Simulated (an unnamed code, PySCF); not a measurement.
C5H3NSe: results and run times by method

C5H3NSe (SMILES N#Cc1ccc[se]1) has 10 atoms, and is taken here as neutral and with spin multiplicity 1. A run at the CCSD(T)/def2-SVP level (131 basis functions) needed 20 s in the unnamed code, on 4 threads of an Arm Neoverse V2.

Neighbour distances: C–Se 1.85 to 1.88 Å, C–N 1.17 Å, C–C 1.37 to 1.42 Å, C–H 1.09 Å. Single points, run with the unnamed code. Each one ran with 4 threads of an Arm Neoverse V2.

Method   Basis                       Energy (hartree)  Correlation energy (hartree)  Wall time  Notes
MP2      def2-TZVPP (276 functions)  −2646.66955       −1.24129                      6.3 s      15 frozen orbitals
CCSD(T)  def2-SVP (131 functions)    −2645.95458       −1.10164                      20 s       15 frozen orbitals

No ratio is drawn from the two times, since the runs differ in settings.

Another geometry was used too. Neighbour distances: C–Se 1.85 to 1.88 Å, C–N 1.15 Å, C–C 1.36 to 1.41 Å, C–H 1.08 Å. TDDFT calculation with polarisability and fields on a grid, run with PySCF 2.14.0 (with in-house routines). Settings: def2-SVPD (185 functions); density fitting; PBE0 (6 singlets and 2 triplets). Result: lowest singlet excitation 4.85 eV, HOMO–LUMO gap 5.47 eV.

Neighbour distances: C–Se 1.85 to 1.88 Å, C–N 1.15 Å, C–C 1.36 to 1.41 Å, C–H 1.08 Å. Single point, run with the unnamed code. Settings: def2-SVP (131 functions); no search from other starts. r²SCAN-D4 took 1.8 s on 4 threads of an Arm Neoverse V2. Result: energy −2647.98383 hartree.

The CCSD(T)/def2-SVP run was launched with:
    dft run input.yaml --threads 4 --pin off --max-ram 7830MiB --events-out events.jsonl --progress --plain --runs-dir runs

Times are wall-clock times, each measured once on a host shared with other jobs, which makes it rough. The unnamed code was a development build of December 2026, and later builds may differ in speed. Unless noted, its times include a search for a lower state from other starts. The results hold for the settings shown, and need not be converged.
